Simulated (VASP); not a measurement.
# What LDA and r²SCAN cost for Na3YCl6

The system is a crystal of composition Na3YCl6. A run at the r²SCAN level (10 atoms, 2×2×2 k mesh) took 5.4 min in VASP, with 1 MPI rank on an AMD EPYC 7R13 (Zen 3). Every run below took under ten minutes.

Cell: 10 atoms, space group Fm-3m, edges of 7.522 Å, angles of 60°, 30.09 Å³ per atom. Single points with forces and stress, computed with VASP 6.6.1. Settings: no spin polarisation. Each one ran with 1 MPI rank on an AMD EPYC 7R13 (Zen 3).
- LDA (plane waves to 500 eV with PAW (Cl, Na_pv, Y_sv); 3×3×3 mesh; also fields on a grid): 58 s; gap 3.59 eV, pressure −2.6 GPa, largest force 0.199 eV/Å
- r²SCAN (plane waves to 550 eV with PAW (Cl, Na_pv, Y_sv); 2×2×2 mesh): 5.4 min; gap 4.63 eV, pressure −0.8 GPa, largest force 0.019 eV/Å

No cost ratio is given, since the runs differ in settings. The time of r²SCAN includes a first step with PBE, which took 61 s. A busy host probably lengthened the run of r²SCAN.

Each step of the r²SCAN run was launched with `mpirun -np 1 vasp_std > vasp.out`.

Times are wall-clock times, each measured once on a host shared with other jobs, which makes it rough. Gaps are read on the k mesh, which can miss the band edges. The results hold for the settings shown, and need not be converged.
